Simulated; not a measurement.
# How long does HSE06 take for LiAgBr2?

The system is a crystal of composition LiAgBr2. A run at the HSE06 level (4 atoms, 4×4×4 k mesh) finished in 43 s, on 4 threads of an Arm Neoverse V1. Every run below took under a minute.

Cell: 4 atoms, space group R-3m, edges of 6.954 Å, angles of 33.4°, 22.68 Å³ per atom. Single points with forces and stress, run with an electronic-structure code. Settings: no spin polarisation.

| Method | Basis | k mesh | Gap (eV) | Pressure (GPa) | Largest force (eV/Å) | Wall time | Hardware | Notes |
| --- | --- | --- | --- | --- | --- | --- | --- | --- |
| PBE | PAW, 420 eV | 8×8×8 | 2.24 | 0.8 | 0.051 | 4.6 s | 2 threads, Arm Neoverse V1 | also bands on a path |
| r²SCAN | PAW, 500 eV | 6×6×6 | 2.90 | 0.0 | 0.002 | 5.2 s | 2 threads, Arm Neoverse V1 |  |
| HSE06 | PAW, 420 eV | 4×4×4 | 3.63 | 0.5 | 0.070 | 43 s | 4 threads, Arm Neoverse V1 | also bands on a path |

No ratio to PBE is drawn for r²SCAN or HSE06, since the runs differ in hardware or settings.

The HSE06 run was launched with `dft run input.yaml --threads 4 --pin off --max-ram 5529MiB --backend cpu --events-out ev --progress --plain --runs-dir out`.

Each time is the wall time of a single run on a shared host, where other jobs can slow it. The times of the program are those of a development build of December 2026. Gaps are read on the k mesh, which can miss the band edges. The results hold for the settings shown, and need not be converged.
